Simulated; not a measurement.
# CHCuO: results and run times by method

CHCuO has 4 atoms, and is taken here with a charge of −1 and with spin multiplicity 2. A run at the CCSD(T)/def2-TZVPD level (134 basis functions) needed 39 s, on 4 threads of an Arm Neoverse V2, building on an earlier run. Every run below took under five minutes.

Neighbour distances: Cu–C 1.84 Å, C–O 1.12 Å, Cu–H 1.52 Å. Single points, run with an electronic-structure code. Settings: def2-TZVPD (134 functions); unrestricted. Hardware for each run: 4 threads of an Arm Neoverse V2.

| Method | Energy (hartree) | Correlation energy (hartree) | Wall time | Notes |
| --- | --- | --- | --- | --- |
| PBE-D4 | −1754.14806 | – | 16 s | no search from other starts; started from an earlier run |
| r²SCAN-D4 | −1754.44065 | – | 12 s | no search from other starts; started from an earlier run |
| PBE0-D4 | −1754.12806 | – | 1.7 min |  |
| CCSD(T) | −1753.08139 | −0.82961 | 39 s | 11 frozen orbitals; no search from other starts; started from an earlier run |

No ratio to PBE-D4 is drawn for r²SCAN-D4, PBE0-D4 or CCSD(T), because of different settings or a start from an earlier run. The highest filled level lies above zero in at least one run, where the extra charge is then held only by the finite basis.

The CCSD(T) run was launched with `dft run in.yaml --threads 4 --pin off --events-out ev --progress --plain --max-ram 3916MiB`.

Times are wall-clock times, each measured once on a shared host, where other jobs can slow it. The program was a development build of December 2026, and later builds may differ in speed. Unless noted, its times include a search for a lower state from other starts. Results belong to these settings; their convergence is not shown here.
